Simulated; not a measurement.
# Timings for AsPH: PBE, CCSD(T) and more

AsPH has 3 atoms, and is taken here with a charge of +1 and with spin multiplicity 5, which need not be its ground state. A run at the CCSD(T)/def2-QZVPP level (189 basis functions) finished in 9.5 min, on 1 thread of an Arm Neoverse V1. Every run below took under ten minutes.

Neighbour distances: As–P 2.38 Å, As–H 1.53 Å. Single points, run with an electronic-structure code.

| Method | Basis | Energy (hartree) | Correlation energy (hartree) | Wall time | Hardware | Notes |
| --- | --- | --- | --- | --- | --- | --- |
| BLYP | def2-QZVPP (189 functions) | −2577.50828 | – | 8.0 s | 1 thread, Arm Neoverse V1 | unrestricted |
| PBE | def2-QZVPP (189 functions) | −2576.95830 | – | 8.0 s | 1 thread, Arm Neoverse V1 | unrestricted |
| B97M-V | def2-QZVPP (189 functions) | −2576.93915 | – | 24 s | 1 thread, Arm Neoverse V1 | unrestricted |
| r²SCAN | def2-QZVPP (189 functions) | −2577.41330 | – | 15 s | 1 thread, Arm Neoverse V1 | unrestricted |
| HF | def2-QZVPP (189 functions) | −2575.22741 | – | 14 s | 1 thread, Arm Neoverse V1 | unrestricted |
| B3LYP | def2-QZVPP (189 functions) | −2577.50930 | – | 9.0 s | 1 thread, Arm Neoverse V1 | unrestricted |
| PBE0 | def2-QZVPP (189 functions) | −2577.04869 | – | 9.0 s | 1 thread, Arm Neoverse V1 | unrestricted |
| ωB97M-V | def2-QZVPP (189 functions) | −2577.29675 | – | 26 s | 1 thread, Arm Neoverse V1 | unrestricted |
| B2PLYP | def2-QZVPP (189 functions) | −2576.91582 | – | 15 s | 1 thread, Arm Neoverse V1 | 19 frozen orbitals; unrestricted |
| CCSD(T) | def2-TZVPP (104 functions) | −2575.39870 | −0.23473 | 6.5 s | 1 × NVIDIA H100 + 2 threads, AMD EPYC 7R13 (Zen 3) | 19 frozen orbitals; restricted open-shell |
| CCSD(T) | def2-QZVPP (189 functions) | −2575.46557 | −0.24680 | 9.5 min | 1 thread, Arm Neoverse V1 | 19 frozen orbitals; restricted open-shell |

No ratio to PBE/def2-QZVPP is drawn for the higher levels, because of different hardware or settings or searches for a lower state.

The CCSD(T)/def2-QZVPP run was launched with `dft run in.yaml --threads 1 --pin off --events-out ev --progress --plain --max-ram 2393MiB`.

Times are wall-clock times, each measured once on a host shared with other jobs, which makes it rough. Other jobs may have used the GPU too. The program was a development build of December 2026, and later builds may differ in speed. Unless noted, its times include a search for a lower state from other starts. The results hold for the settings shown, and need not be converged.
